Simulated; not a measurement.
# C11H22N3Nb at 11 levels of theory: results, times and hardware

C11H22N3Nb (SMILES C[N]=[Nb]1234([N](C)C)([N](C)C)[CH]5[CH]1[CH]2[C]3(C)[CH]54) has 37 atoms, and is taken here as neutral and with spin multiplicity 1. A run at the CCSD(T)/def2-SVP level (337 basis functions) needed 20 s, on one NVIDIA H100 GPU and 11 threads of an AMD EPYC 7R13 (Zen 3). Every run below took under a minute.

Neighbour distances include: Nb–N 1.76 to 2.01 Å, Nb–C 2.47 to 2.54 Å, C–N 1.42 to 1.44 Å, C–C 1.41 to 1.49 Å. Single points, computed with an electronic-structure code. Settings: core potential. Hardware for each run: one NVIDIA H100 GPU and 11 threads of an AMD EPYC 7R13 (Zen 3).

| Method | Basis | Energy (hartree) | Correlation energy (hartree) | HOMO–LUMO gap (eV) | Dipole (D) | Wall time | Notes |
| --- | --- | --- | --- | --- | --- | --- | --- |
| LDA | def2-TZVPP (798 functions) | −648.50954 | – | 3.18 | – | 2.7 s |  |
| revPBE-D4 | def2-TZVPP (798 functions) | −653.95758 | – | 3.30 | – | 2.9 s |  |
| B97M-V | def2-TZVPP (798 functions) | −653.98735 | – | 3.68 | – | 4.6 s |  |
| r²SCAN-D4 | def2-TZVPP (798 functions) | −653.67265 | – | 3.59 | 0.56 | 4.1 s | also forces |
| HSE06-D4 | def2-TZVPP (798 functions) | −653.23889 | – | 4.42 | – | 3.7 s |  |
| LC-ωPBE | def2-TZVPP (798 functions) | −653.58165 | – | 9.73 | – | 3.1 s |  |
| PBE0-D4 | def2-TZVPP (798 functions) | −653.27656 | – | 5.17 | – | 3.1 s |  |
| PBE-QIDH | def2-TZVPP (798 functions) | −653.11521 | – | – | – | 5.5 s | 14 frozen orbitals |
| MP2 | def2-TZVPP (798 functions) | −652.36716 | −3.03949 | – | – | 3.6 s | 14 frozen orbitals |
| RPA@PBE | def2-TZVPP (798 functions) | −653.91532 | −4.75699 | – | – | 7.5 s | 14 frozen orbitals |
| CCSD(T) | def2-SVP (337 functions) | −651.28955 | −2.63315 | – | – | 20 s | 14 frozen orbitals |

No ratio to LDA/def2-TZVPP is drawn for the higher levels, because of different settings or a GPU on a shared host.

The CCSD(T)/def2-SVP run was launched with `dft run in.yaml --threads 11 --pin off --events-out ev --progress --plain --max-ram 120832MiB --backend cuda --devices 0, --max-vram 75GiB`.

Times are wall-clock times, each measured once on a host shared with other jobs, which makes it rough. The times of the program are those of a development build of December 2026. Unless noted, its times include a search for a lower state from other starts. The results hold for the settings shown, and need not be converged.
